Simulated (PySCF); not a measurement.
# C4H8F2Si at 2 levels of theory: results, times and hardware

C4H8F2Si (SMILES C=C([SiH3])CC(F)F) has 15 atoms, and is taken here as neutral and with spin multiplicity 1. An NMR calculation at the PBE0/pcSseg-1 level (166 basis functions) finished in 42 s in PySCF, on 1 thread of an Intel Xeon Platinum 8488C (Sapphire Rapids).

Neighbour distances include: Si–C 1.90 Å, C–F 1.36 Å, C–C 1.33 to 1.52 Å, Si–H 1.46 Å. NMR calculations, run with PySCF 2.14.0 (with in-house routines). Settings: density fitting. Each run used 1 thread of an Intel Xeon Platinum 8488C (Sapphire Rapids).
- KT3 (6-31G*, 118 functions): 32 s; mean C shielding 93.7 ppm, mean H shielding 28.04 ppm, HOMO–LUMO gap 5.47 eV
- PBE0 (pcSseg-1, 166 functions): 42 s; mean C shielding 72.3 ppm, mean H shielding 27.10 ppm, HOMO–LUMO gap 7.43 eV

No ratio is drawn from the two times, since the runs differ in settings.

Times are wall-clock times, each measured once on a host shared with other jobs, which makes it rough. The results hold for the settings shown, and need not be converged.
